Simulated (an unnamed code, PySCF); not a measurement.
# C7H7FO at 7 levels of theory: results, times and hardware

C7H7FO (SMILES COc1cccc(F)c1) has 16 atoms, and is taken here as neutral and with spin multiplicity 1. A run at the MP2/def2-TZVPP level (377 basis functions) finished in 32 s in the unnamed code, on 2 threads of an Arm Neoverse V2.

Neighbour distances: C–F 1.34 Å, C–O 1.35 to 1.41 Å, C–C 1.38 to 1.39 Å, C–H 1.08 to 1.10 Å. NMR calculations, computed with PySCF 2.14.0 (with in-house routines). Settings: pcSseg-2 (422 functions); density fitting. Each one ran with 2 threads of an Intel Xeon at 2.5 GHz.

| Method | Mean C shielding (ppm) | Mean H shielding (ppm) | HOMO–LUMO gap (eV) | Notes |
| --- | --- | --- | --- | --- |
| KT3 | 66.2 | 26.15 | 4.49 |  |
| B97-2 | 61.1 | 26.05 | 6.07 |  |
| PBE0 | 59.4 | 25.90 | 6.34 | also field gradients and fields on a grid |
| ωB97X-D | 58.1 | 26.01 | 9.82 |  |

At the same numerical settings on the same kind of machine, ωB97X-D took about as long as KT3. No ratio to KT3 is drawn for PBE0, since the runs differ in settings.

Another geometry was used too. Neighbour distances: C–F 1.33 Å, C–O 1.35 to 1.40 Å, C–C 1.39 to 1.40 Å, C–H 1.09 to 1.10 Å. Single points, run with the unnamed code. Each one ran with 2 threads of an Arm Neoverse V2.

| Method | Basis | Energy (hartree) | Correlation energy (hartree) | Wall time | Notes |
| --- | --- | --- | --- | --- | --- |
| MP2 | def2-TZVPP (377 functions) | −445.19938 | −1.59014 | 32 s | 9 frozen orbitals |
| CCSD(T) | def2-SVP (161 functions) | −444.47694 | −1.37758 | 2.5 min | 9 frozen orbitals |

No ratio is drawn from the two times, since the runs differ in settings.

Another geometry was used too. Neighbour distances: C–F 1.35 Å, C–O 1.36 to 1.41 Å, C–C 1.38 to 1.40 Å, C–H 1.08 to 1.09 Å. Single point, computed with the unnamed code. Settings: def2-SVP (161 functions); no search from other starts. r²SCAN-D4 took 4.8 s on 2 threads of an Arm Neoverse V2. Result: energy −445.44187 hartree, HOMO–LUMO gap 4.82 eV.

The MP2/def2-TZVPP run was launched with `dft run input.yaml --threads 2 --pin off --max-ram 5220MiB --events-out events.jsonl --progress --plain --runs-dir runs`.

Times are wall-clock times, each measured once on a host shared with other jobs, which makes it rough. The times of the unnamed code are those of a development build of December 2026. Unless noted, its times include a search for a lower state from other starts. Results belong to these settings; their convergence is not shown here.
